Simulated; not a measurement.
# Cd5S at 2 levels of theory: results, times and hardware

The system is a crystal of composition Cd5S. A run at the r²SCAN level (6 atoms, 12×12×4 k mesh) took 33 s, on 1 thread of an Intel Xeon 6975P-C (Granite Rapids). Every run below took under a minute.

Starting cell: 6 atoms, space group P-6m2, edges of 3.479, 3.479 and 16.842 Å, angles of 90°, 90° and 120°, 29.43 Å³ per atom. Relaxation of cell and atoms, computed with an electronic-structure code. Settings: plane waves to 420 eV with PAW; a 5×5×1 k mesh; no spin polarisation. PBE took 33 s on 1 thread of an Intel Xeon 6975P-C (Granite Rapids). Result: relaxed volume 24.13 Å³/atom, no gap.

Another cell: 6 atoms, space group P-6m2, edges of 3.678, 3.678 and 12.414 Å, angles of 90°, 90° and 120°, 24.24 Å³ per atom. Single point with forces and stress, run with an electronic-structure code. Settings: plane waves to 500 eV with PAW; a 12×12×4 k mesh; no spin polarisation. r²SCAN took 33 s on 1 thread of an Intel Xeon 6975P-C (Granite Rapids). Result: no gap, pressure −1.7 GPa, largest force 0.015 eV/Å.

The r²SCAN run was launched with `dft run input.yaml --threads 1 --pin off --max-ram 2560MiB --backend cpu --events-out ev --progress --plain --runs-dir out`.

Each time is the wall time of a single run on a host shared with other jobs, which makes it rough. The program was a development build of December 2026, and later builds may differ in speed. Results belong to these settings; their convergence is not shown here.
